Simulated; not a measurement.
Al2H4O at 6 levels of theory: results, times and hardware

Al2H4O has 7 atoms, and is taken here as neutral and with spin multiplicity 1. A run at the CCSD(T)/def2-TZVPP level (171 basis functions) finished in 25 s, on 2 threads of an Intel Xeon Platinum 8175M (Skylake). Every run below took under a minute.

Neighbour distances: Al–Al 2.82 Å, Al–O 2.04 Å, Al–H 1.61 to 1.70 Å, O–H 0.96 to 1.00 Å. Single points, run with an electronic-structure code. Settings: def2-TZVPP (171 functions). Each run used 2 threads of an Intel Xeon Platinum 8175M (Skylake).

Method     Energy (hartree)  Correlation energy (hartree)  HOMO–LUMO gap (eV)  Wall time  Notes
PBE-D4     −562.13151        –                             –                   3.3 s
r²SCAN-D4  −562.38251        –                             –                   5.5 s
B3LYP-D4   −562.54271        –                             –                   3.3 s
PBE0-D4    −562.17408        –                             2.58                3.4 s
ωB97M-V    −562.41576        –                             –                   11 s
CCSD(T)    −561.47759        −0.46148                      –                   25 s       11 frozen orbitals

On like hardware and at like settings, r²SCAN-D4 took about 1.7 times as long as PBE-D4, ωB97M-V about 3.3 times and CCSD(T) about 7.4 times.

The CCSD(T) run was launched with:
    dft run in.yaml --threads 2 --pin off --events-out ev --progress --plain --max-ram 4352MiB

Times are wall-clock times, each measured once on a shared host, where other jobs can slow it. The program was a development build of December 2026, and later builds may differ in speed. Unless noted, its times include a search for a lower state from other starts. Results belong to these settings; their convergence is not shown here.
